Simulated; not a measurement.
# Timings for C3H10AlB: PBE, CCSD(T) and more

C3H10AlB (SMILES CCC[BH][AlH2]) has 15 atoms, and is taken here as neutral and with spin multiplicity 1. A run at the CCSD(T)/def2-TZVPP level (306 basis functions) took 14 min, on 4 threads of an Arm Neoverse V2.

Neighbour distances include: Al–B 2.13 Å, C–C 1.52 Å, B–C 1.56 Å, Al–H 1.60 Å. Single points, computed with an electronic-structure code. Hardware for each run: 4 threads of an Arm Neoverse V2.

| Method | Basis | Energy (hartree) | Correlation energy (hartree) | HOMO–LUMO gap (eV) | Dipole (D) | Wall time | Notes |
| --- | --- | --- | --- | --- | --- | --- | --- |
| PBE-D4 | def2-TZVPP (306 functions) | −387.26773 | – | 3.19 | 1.53 | 3.1 s | also forces |
| r²SCAN-D4 | def2-TZVPP (306 functions) | −387.49733 | – | 3.72 | 1.51 | 6.0 s | also forces |
| PBE0-D4 | def2-TZVPP (306 functions) | −387.32577 | – | 5.30 | – | 3.6 s |  |
| ωB97M-V | def2-TZVPP (306 functions) | −387.50725 | – | 9.28 | 1.48 | 16 s | also forces |
| ωB97X-V | def2-TZVPP (306 functions) | −387.54598 | – | 9.77 | – | 9.5 s |  |
| B2PLYP | def2-TZVPP (306 functions) | −387.35469 | – | – | – | 7.0 s | 9 frozen orbitals |
| MP2 | def2-QZVPP (598 functions) | −386.80803 | −0.75381 | – | – | 39 s | 9 frozen orbitals |
| CCSD(T) | def2-TZVPP (306 functions) | −386.84517 | −0.80490 | – | – | 14 min | 9 frozen orbitals |

With matching settings and hardware, r²SCAN-D4/def2-TZVPP took about 1.9 times as long as PBE-D4/def2-TZVPP, and ωB97M-V/def2-TZVPP about 5.0 times. No ratio to PBE-D4/def2-TZVPP is drawn for the other higher levels, since the runs differ in settings.

The CCSD(T)/def2-TZVPP run was launched with `dft run in.yaml --threads 4 --pin off --events-out ev --progress --plain --max-ram 10444MiB`.

Each time is the wall time of a single run on a host shared with other jobs, which makes it rough. The times of the program are those of a development build of December 2026. Unless noted, its times include a search for a lower state from other starts. The results hold for the settings shown, and need not be converged.
